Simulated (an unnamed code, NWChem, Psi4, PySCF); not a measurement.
# CH4S2 at 17 levels of theory: results, times and hardware

CH4S2 (SMILES CSS) has 7 atoms, and is taken here as neutral and with spin multiplicity 1. A run at the CCSD(T)/aug-cc-pVDZ level (113 basis functions) took 35 s in the unnamed code, on 1 thread of an Arm Neoverse V1.

Neighbour distances: S–S 2.04 Å, C–S 1.80 Å, S–H 1.35 Å, C–H 1.09 Å. Single points, computed with the unnamed code.

| Method | Basis | Energy (hartree) | Correlation energy (hartree) | HOMO–LUMO gap (eV) | Wall time | Hardware | Notes |
| --- | --- | --- | --- | --- | --- | --- | --- |
| PBE | aug-cc-pVDZ (113 functions) | −836.50496 | – | 4.12 | 9.6 s | 1 thread, Arm Neoverse V1 |  |
| revPBE | aug-cc-pVDZ (113 functions) | −836.75072 | – | 4.15 | 11 s | 1 thread, Arm Neoverse V1 |  |
| r²SCAN | aug-cc-pVDZ (113 functions) | −836.82477 | – | 4.62 | 20 s | 1 thread, Arm Neoverse V1 |  |
| HF | aug-cc-pVDZ (113 functions) | −835.26595 | – | 10.76 | 5.1 s | 1 thread, Arm Neoverse V1 |  |
| B3LYP | aug-cc-pVDZ (113 functions) | −836.94116 | – | 5.79 | 13 s | 1 thread, Arm Neoverse V1 |  |
| PBE0 | aug-cc-pVDZ (113 functions) | −836.57938 | – | 6.25 | 13 s | 1 thread, Arm Neoverse V1 |  |
| ωB97M-V | aug-cc-pVDZ (113 functions) | −836.83202 | – | 9.53 | 86 s | 1 thread, Arm Neoverse V1 |  |
| B2PLYP | aug-cc-pVDZ (113 functions) | −836.58072 | – | – | 17 s | 1 thread, Arm Neoverse V1 | 11 frozen orbitals |
| MP2 | aug-cc-pVDZ (113 functions) | −835.70359 | −0.43764 | – | 6.0 s | 1 thread, Arm Neoverse V1 | 11 frozen orbitals |
| RPA@PBE | def2-TZVP (129 functions) | −836.45394 | −1.19473 | – | 1.6 s | 1 thread, AMD EPYC 9R45 (Zen 5) | no frozen orbitals |
| CCSD(T) | aug-cc-pVDZ (113 functions) | −835.76571 | −0.49976 | – | 35 s | 1 thread, Arm Neoverse V1 | 11 frozen orbitals |
| CCSDT | STO-3G (27 functions) | −826.21293 | −0.13643 | – | 0.18 s | 1 thread, AMD EPYC 9R45 (Zen 5) | 11 frozen orbitals |
| CCSDT(Q) | STO-3G (27 functions) | −826.21302 | −0.13652 | – | 0.22 s | 1 thread, AMD EPYC 9R45 (Zen 5) | 11 frozen orbitals |
| CCSDTQ | STO-3G (27 functions) | −826.21304 | −0.13654 | – | 4.5 s | 1 thread, AMD EPYC 9R45 (Zen 5) | 11 frozen orbitals |

At the same numerical settings on the same kind of machine, r²SCAN/aug-cc-pVDZ took about 2.1 times as long as PBE/aug-cc-pVDZ, ωB97M-V/aug-cc-pVDZ about 8.9 times and B2PLYP/aug-cc-pVDZ about 1.8 times. No ratio to PBE/aug-cc-pVDZ is drawn for some of the others, because of different hardware or settings or possibly different loads on the hosts. MP2/aug-cc-pVDZ gives 88 % of the correlation energy of CCSD(T)/aug-cc-pVDZ.

The geometry is the same as above. Single points, run with Psi4 1.11. Settings: aug-cc-pVDZ (113 functions).

| Method | Energy (hartree) | Correlation energy (hartree) | HOMO–LUMO gap (eV) | Dipole (D) | Hardware | Notes |
| --- | --- | --- | --- | --- | --- | --- |
| PBE | −836.50496 | – | 4.12 | 1.76 | 1 thread, Intel Xeon 6975P-C (Granite Rapids) |  |
| r²SCAN | −836.82483 | – | 4.62 | 1.84 | 1 thread, Intel Xeon 6975P-C (Granite Rapids) | also forces |
| HF | −835.26595 | – | 10.76 | 1.95 | 1 thread, AMD EPYC 7R43 (Zen 3) | also forces |
| ωB97X | −836.88848 | – | 10.47 | 1.89 | 1 thread, AMD EPYC 7R43 (Zen 3) | also forces |
| B2PLYP | −836.58073 | – | – | – | 1 thread, Intel Xeon 6975P-C (Granite Rapids) | 11 frozen orbitals; density fitting for correlation |
| MP2 | −835.70359 | −0.43764 | – | – | 1 thread, AMD EPYC 7R43 (Zen 3) | 11 frozen orbitals |
| MP3 | −835.74474 | −0.47879 | – | – | 1 thread, Intel Xeon 6975P-C (Granite Rapids) | 11 frozen orbitals |
| CCSD(T) | −835.76571 | −0.49976 | – | – | 1 thread, Intel Xeon Platinum 8259CL (Cascade Lake) | 11 frozen orbitals |

MP2 gives 88 % of the correlation energy of CCSD(T).

The geometry is the same as above. Single points, run with NWChem 7.3.0. Settings: aug-cc-pVDZ (113 functions).

| Method | Energy (hartree) | Correlation energy (hartree) | HOMO–LUMO gap (eV) | Dipole (D) | Hardware | Notes |
| --- | --- | --- | --- | --- | --- | --- |
| PBE | −836.50496 | – | – | 1.76 | 1 thread, AMD EPYC 9R45 (Zen 5) | also forces |
| TPSS | −836.96085 | – | – | 1.78 | 1 thread, AMD EPYC 9R45 (Zen 5) | also forces |
| HF | −835.26595 | – | 10.76 | 1.95 | 1 thread, Intel Xeon 6975P-C (Granite Rapids) | also forces |
| B3LYP | −836.94116 | – | – | – | 1 thread, Intel Xeon Platinum 8259CL (Cascade Lake) | also forces |
| B2PLYP | −836.58072 | – | – | – | 1 thread, Intel Xeon Platinum 8488C (Sapphire Rapids) | 11 frozen orbitals |
| MP2 | −835.70359 | −0.43764 | – | – | 1 thread, Intel Xeon Platinum 8488C (Sapphire Rapids) | 11 frozen orbitals; also forces |
| CCSD(T) | −835.76571 | −0.49976 | – | – | 1 thread, AMD EPYC 9R45 (Zen 5) | 11 frozen orbitals |

On like hardware and at like settings, TPSS took about as long as PBE. No ratio to PBE is drawn for the other higher levels, since the runs differ in hardware or settings. MP2 gives 88 % of the correlation energy of CCSD(T).

The geometry is the same as above. Single points, computed with PySCF 2.14.0. Settings: aug-cc-pVDZ (113 functions). Hardware for each run: 1 thread of an AMD EPYC (Zen 3).

| Method | Energy (hartree) | Correlation energy (hartree) | HOMO–LUMO gap (eV) | Dipole (D) | Notes |
| --- | --- | --- | --- | --- | --- |
| PBE | −836.50496 | – | 4.12 | 1.76 |  |
| r²SCAN | −836.82477 | – | 4.62 | 1.84 |  |
| B3LYP | −836.94116 | – | 5.79 | 1.77 |  |
| B2PLYP | −836.58072 | – | – | – | 11 frozen orbitals |
| CCSD(T) | −835.76571 | −0.49976 | – | – | 11 frozen orbitals |

The CCSD(T)/aug-cc-pVDZ (unnamed code) run was launched with `dft run job.yaml --threads 1 --pin off --max-ram 3480MiB --events-out events.jsonl --progress --plain --runs-dir runs`.

Each time is the wall time of a single run on a shared host, where other jobs can slow it. The times of the unnamed code are those of a development build of December 2026. Unless noted, its times include a search for a lower state from other starts. Results belong to these settings; their convergence is not shown here.
